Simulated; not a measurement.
# What r²SCAN and CCSD(T) cost for BSiH7SeO

BSiH7SeO (SMILES [BH3-][SeH+][SiH2]O) has 11 atoms, and is taken here as neutral and with spin multiplicity 1. A run at the CCSD(T)/def2-SVP level (113 basis functions) needed 14 s, on 2 threads of an Arm Neoverse V1. Every run below took under a minute.

Neighbour distances include: Si–Se 2.34 Å, B–Se 2.18 Å, Si–O 1.65 Å, Se–H 1.48 Å. Single points, run with an electronic-structure code. Each one ran with 2 threads of an Arm Neoverse V1.
- PBE0 (def2-TZVPD, 240 functions; also forces): 11 s; energy −2794.89786 hartree, HOMO–LUMO gap 7.67 eV, dipole 2.81 D
- MP2 (def2-TZVPP, 250 functions; 16 frozen orbitals): 7.2 s; energy −2793.27642 hartree, correlation energy −0.78549 hartree
- CCSD(T) (def2-SVP, 113 functions; 16 frozen orbitals): 14 s; energy −2792.66400 hartree, correlation energy −0.70610 hartree

No ratio to PBE0/def2-TZVPD is drawn for MP2/def2-TZVPP or CCSD(T)/def2-SVP, since the runs differ in settings.

Another geometry was used too. Neighbour distances include: Si–Se 2.35 Å, B–Se 2.17 Å, Si–O 1.60 Å, Se–H 1.45 Å. Single point, computed with an electronic-structure code. Settings: def2-SVP (113 functions); no search from other starts. r²SCAN-D4 took 2.4 s on 2 threads of an Arm Neoverse V1. Result: energy −2794.80631 hartree.

The CCSD(T)/def2-SVP run was launched with `dft run input.yaml --threads 2 --pin off --max-ram 4350MiB --events-out events.jsonl --progress --plain --runs-dir runs`.

Each time is the wall time of a single run on a shared host, where other jobs can slow it. The times of the program are those of a development build of December 2026. Unless noted, its times include a search for a lower state from other starts. The results hold for the settings shown, and need not be converged.
